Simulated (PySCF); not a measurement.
# C6H9O2: results and run times by method

C6H9O2 (SMILES [O-]C(O)C1=CCCC1) has 17 atoms, and is taken here with a charge of −1 and with spin multiplicity 1. A run at the HSE06/cc-pVDZ level (157 basis functions) finished in 21 s in PySCF, on 1 thread of an Arm Neoverse V2.

Neighbour distances: C–O 1.31 to 1.47 Å, C–C 1.34 to 1.54 Å, O–H 0.97 Å, C–H 1.09 to 1.14 Å. Single points, computed with PySCF 2.14.0 (with in-house routines). Settings: density fitting. Hardware for each run: 1 thread of an Arm Neoverse V2.
- CAM-B3LYP (ma-def2-SVP, 189 functions): 13 s; energy −384.05128 hartree, HOMO–LUMO gap 5.82 eV
- HSE06 (cc-pVDZ, 157 functions): 21 s; energy −384.09506 hartree, HOMO–LUMO gap 4.25 eV
- ωB97X-D3(BJ) (ma-def2-SVP, 189 functions): 11 s; energy −384.38930 hartree, HOMO–LUMO gap 7.60 eV

No ratio to CAM-B3LYP/ma-def2-SVP is drawn for HSE06/cc-pVDZ, since the runs differ in settings. The highest filled level lies above zero in at least one run, where the extra charge is then held only by the finite basis.

Each time is the wall time of a single run on a host shared with other jobs, which makes it rough. The results hold for the settings shown, and need not be converged.
